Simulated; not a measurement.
# What PBE and PBE0 cost for Sc2Te3

The system is a crystal of composition Sc2Te3. A run at the PBE0 level (20 atoms, 2×2×2 k mesh) finished in 5.0 min, on 6 threads of an Intel Xeon 6975P-C (Granite Rapids).

Starting cell: 20 atoms, space group Fddd, edges of 13.609, 12.973 and 7.121 Å, angles of 79.5°, 69.6° and 31°, 29.41 Å³ per atom. Relaxations of cell and atoms, run with an electronic-structure code. Settings: no spin polarisation.
- PBE (plane waves to 420 eV with PAW; 6×6×6 mesh): 4.6 min on 4 threads of an Intel Xeon Platinum 8488C (Sapphire Rapids); relaxed volume 30.34 Å³/atom, no gap
- r²SCAN (plane waves to 500 eV with PAW (an earlier set); 4×4×4 mesh): 4.0 min on 6 threads of an Intel Xeon 6975P-C (Granite Rapids); relaxed volume 30.36 Å³/atom, gap 0.35 eV

No ratio is drawn from the two times, since the runs differ in hardware and settings.

Another cell: 20 atoms, space group Fddd, edges of 13.744, 13.105 and 7.196 Å, angles of 79.4°, 69.6° and 31°, 30.36 Å³ per atom. Single point with forces, stress, DOS, Bader charges, populations and fields on a grid, computed with an electronic-structure code. Settings: plane waves to 420 eV with PAW (an earlier set); a 2×2×2 k mesh; no spin polarisation. PBE0 took 5.0 min on 6 threads of an Intel Xeon 6975P-C (Granite Rapids). Result: gap 1.32 eV, pressure −0.4 GPa, largest force 0.067 eV/Å.

The PBE0 run was launched with `dft run input.yaml --threads 6 --pin off --max-ram 14336MiB --backend cpu --events-out ev --progress --plain --runs-dir out`.

Times are wall-clock times, each measured once on a shared host, where other jobs can slow it. The times of the program are those of a development build of December 2026. Gaps are read on the k mesh, which can miss the band edges. Results belong to these settings; their convergence is not shown here.
